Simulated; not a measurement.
How long does HSE06 take for Zn32HS32?

The system is a supercell of composition Zn32HS32 with a charge of −1 per cell. A run at the HSE06 level (65 atoms, 1×1×1 k mesh) took 58 s, on one NVIDIA H100 GPU and 2 threads of an AMD EPYC 7R13 (Zen 3). Every run below took under a minute.

Cell: 65 atoms, edges of 10.713 Å, angles of 90°, 18.91 Å³ per atom. Single points with forces, populations and analysis of states, run with an electronic-structure code. Settings: no spin polarisation. Each one ran with one NVIDIA H100 GPU and 2 threads of an AMD EPYC 7R13 (Zen 3).

Method  Basis        k mesh         Gap (eV)  Largest force (eV/Å)  Wall time  Notes
PBE     PAW, 420 eV  1×1×1 shifted  2.47      0.050                 8.1 s      symmetry off
PBEsol  PAW, 420 eV  1×1×1          1.83      0.109                 8.1 s
r²SCAN  PAW, 500 eV  1×1×1 shifted  2.96      0.054                 13 s       symmetry off
HSE06   PAW, 420 eV  1×1×1          3.06      0.096                 58 s

No ratio to PBE is drawn for r²SCAN or HSE06, since the runs differ in settings. The gap is 1.23 eV wider with HSE06 than with PBEsol.

The HSE06 run was launched with:
    dft run in.yaml --threads 2 --pin off --max-ram 20900MiB --runs-dir r --events-out ev --progress --plain --backend cuda --devices 0, --max-vram 18GiB

Times are wall-clock times, each measured once on a host shared with other jobs, which makes it rough. Other jobs may have used the GPU too. The program was a development build of December 2026, and later builds may differ in speed. Gaps lie between the cell's highest filled and lowest empty level on the k mesh. Results belong to these settings; their convergence is not shown here.
